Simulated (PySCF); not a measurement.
# The cost of calculations on C5H5NO

C5H5NO (SMILES N#CC1C=COC1) has 12 atoms, and is taken here as neutral and with spin multiplicity 1. A TDDFT calculation at the PBE0/def2-SVPD level (183 basis functions) needed 22 s in PySCF, on 1 thread of an Intel Xeon Platinum 8488C (Sapphire Rapids).

Neighbour distances: C–O 1.36 to 1.43 Å, C–N 1.14 Å, C–C 1.33 to 1.55 Å, C–H 1.07 to 1.10 Å. TDDFT calculations with polarisability, run with PySCF 2.14.0 (with in-house routines). Settings: density fitting. Each one ran with 1 thread of an Intel Xeon Platinum 8488C (Sapphire Rapids).

| Method | Basis | Lowest singlet excitation (eV) | HOMO–LUMO gap (eV) | Wall time | Notes |
| --- | --- | --- | --- | --- | --- |
| LDA | 6-31G* (108 functions) | 5.34 | 4.70 | 9.7 s | 1 singlet and 2 triplets |
| PW91 | def2-SVPD (183 functions) | 5.12 | 4.66 | 16 s | 1 singlet and 5 triplets; continuum solvent, benzene |
| PBE0 | def2-SVPD (183 functions) | 6.03 | 6.94 | 22 s | 6 singlets and 2 triplets; also fields on a grid |

No ratio to LDA/6-31G* is drawn for PBE0/def2-SVPD, since the runs differ in settings.

Times are wall-clock times, each measured once on a shared host, where other jobs can slow it. The results hold for the settings shown, and need not be converged.
